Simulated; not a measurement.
# Cs4Ag2BiSbBr12: results and run times by method

The system is a crystal of composition Cs4Ag2BiSbBr12. A run at the HSE06 level (20 atoms, 2×2×2 k mesh) finished in 69 s, on 8 threads of an Intel Xeon Platinum 8488C (Sapphire Rapids). Every run below took under five minutes.

Cell: 20 atoms, space group P4/mmm, edges of 7.878, 7.878 and 11.122 Å, angles of 90°, 34.51 Å³ per atom. Single points, run with an electronic-structure code. Settings: plane waves to 420 eV with PAW; no spin polarisation. Each run used 8 threads of an Intel Xeon Platinum 8488C (Sapphire Rapids).

| Method | k mesh | Gap (eV) | Wall time | Notes |
| --- | --- | --- | --- | --- |
| PBEsol | 4×4×3 | 0.84 | 6.5 s |  |
| HSE06 | 2×2×2 | 1.52 | 69 s | also fields on a grid |

No ratio is drawn from the two times, since the runs differ in settings.

The HSE06 run was launched with `dft run input.yaml --threads 8 --pin off --max-ram 40960MiB --backend cpu --events-out ev --progress --plain --runs-dir out`.

Times are wall-clock times, each measured once on a host shared with other jobs, which makes it rough. The program was a development build of December 2026, and later builds may differ in speed. Gaps are read on the k mesh, which can miss the band edges. Results belong to these settings; their convergence is not shown here.
